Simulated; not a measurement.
Timings for Pd3H4: PBE, RPA@PBE and more

Pd3H4 has 7 atoms, and is taken here with a charge of −1 and with spin multiplicity 4, which need not be its ground state. A run at the RPA@PBE/def2-TZVPD level (156 basis functions) took 8.5 s, on 4 threads of an Arm Neoverse V2, building on an earlier run. Every run below took under a minute.

Neighbour distances: Pd–Pd 2.67 to 2.70 Å, Pd–H 1.62 to 1.84 Å. Single points, computed with an electronic-structure code. Settings: unrestricted; no search from other starts. Each run used 4 threads of an Arm Neoverse V2.

Method     Basis                       Energy (hartree)  Correlation energy (hartree)  Wall time  Notes
LDA        def2-TZVPD (156 functions)  −385.51183        –                             1.8 s      core potential; started from an earlier run
PBE-D4     def2-TZVPD (156 functions)  −386.24879        –                             3.9 s      core potential; started from an earlier run
B97M-V     def2-TZVPD (156 functions)  −386.12888        –                             16 s       core potential; started from an earlier run
r²SCAN-D4  def2-TZVPD (156 functions)  −386.30950        –                             8.5 s      core potential; started from an earlier run
HF         STO-3G (85 functions)       −14670.26105      –                             11 s
B3LYP-D4   def2-TZVPD (156 functions)  −386.31509        –                             5.5 s      core potential; started from an earlier run
PBE0-D4    def2-TZVPD (156 functions)  −386.12035        –                             6.0 s      core potential; started from an earlier run
ωB97X-V    def2-TZVPD (156 functions)  −386.01628        –                             48 s       core potential; started from an earlier run
MP2        def2-TZVPD (156 functions)  −384.94307        −1.54213                      4.7 s      no frozen orbitals; core potential; started from an earlier run
RPA@PBE    def2-TZVPD (156 functions)  −385.44031        −2.22952                      8.5 s      no frozen orbitals; core potential; started from an earlier run

No ratio to PBE-D4/def2-TZVPD is drawn for the higher levels, because of a start from an earlier run. The highest filled level lies above zero in at least one run, where the extra charge is then held only by the finite basis. ⟨S²⟩ of the unrestricted determinant reaches 6.43, against 3.75 for a pure spin state.

The RPA@PBE/def2-TZVPD run was launched with:
    dft run in.yaml --threads 4 --pin off --events-out ev --progress --plain --max-ram 3916MiB

Times are wall-clock times, each measured once on a host shared with other jobs, which makes it rough. The times of the program are those of a development build of December 2026. Results belong to these settings; their convergence is not shown here.
